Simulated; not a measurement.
# What HF and r²SCAN cost for C5H9FSi

C5H9FSi (SMILES FC1=CCC([SiH3])C1) has 16 atoms, and is taken here as neutral and with spin multiplicity 1. A run at the r²SCAN-D4/def2-SVP level (147 basis functions) took 1.9 s, on 4 threads of an Arm Neoverse V2. Every run below took under ten seconds.

Neighbour distances include: Si–C 1.91 Å, C–F 1.35 Å, C–C 1.32 to 1.55 Å, Si–H 1.46 Å. Single points, run with an electronic-structure code. Each one ran with 4 threads of an Arm Neoverse V2.
- r²SCAN-D4 (def2-SVP, 147 functions; no search from other starts): 1.9 s; energy −584.75131 hartree
- HF (STO-3G, 48 functions): 0.16 s; energy −575.90706 hartree

No cost ratio is given, since the runs differ in settings.

The r²SCAN-D4/def2-SVP run was launched with `dft run input.yaml --threads 4 --pin off --max-ram 7830MiB --events-out events.jsonl --progress --plain --runs-dir runs`.

Each time is the wall time of a single run on a host shared with other jobs, which makes it rough. The program was a development build of December 2026, and later builds may differ in speed. Unless noted, its times include a search for a lower state from other starts. The results hold for the settings shown, and need not be converged.
